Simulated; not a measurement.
# CH4BISi at 2 levels of theory: results, times and hardware

CH4BISi (SMILES B=C[SiH2]I) has 8 atoms, and is taken here as neutral and with spin multiplicity 3, which need not be its ground state. A run at the PBE0/def2-TZVPD level (212 basis functions) needed 35 s, on 1 thread of an Intel Xeon at 2.5 GHz (Skylake/Cascade Lake). Every run below took under a minute.

Neighbour distances include: Si–I 2.49 Å, Si–C 1.85 Å, B–C 1.38 Å, Si–H 1.49 Å. Single point, run with an electronic-structure code. Settings: def2-TZVPD (212 functions); unrestricted; core potential. PBE0 took 35 s on 1 thread of an Intel Xeon at 2.5 GHz (Skylake/Cascade Lake). Result: energy −652.27070 hartree.

Another geometry was used too. Neighbour distances include: Si–I 2.49 Å, Si–C 1.87 Å, B–C 1.38 Å, Si–H 1.46 Å. Single point, computed with an electronic-structure code. Settings: def2-SVP (92 functions); unrestricted; no search from other starts; core potential. r²SCAN-D4 took 9.0 s on 1 thread of an Intel Xeon at 2.5 GHz (Skylake/Cascade Lake). Result: energy −652.33439 hartree.

The PBE0/def2-TZVPD run was launched with `dft run input.yaml --threads 1 --pin off --max-ram 2610MiB --events-out events.jsonl --progress --plain --runs-dir runs`.

Times are wall-clock times, each measured once on a host shared with other jobs, which makes it rough. The program was a development build of December 2026, and later builds may differ in speed. Unless noted, its times include a search for a lower state from other starts. The results hold for the settings shown, and need not be converged.
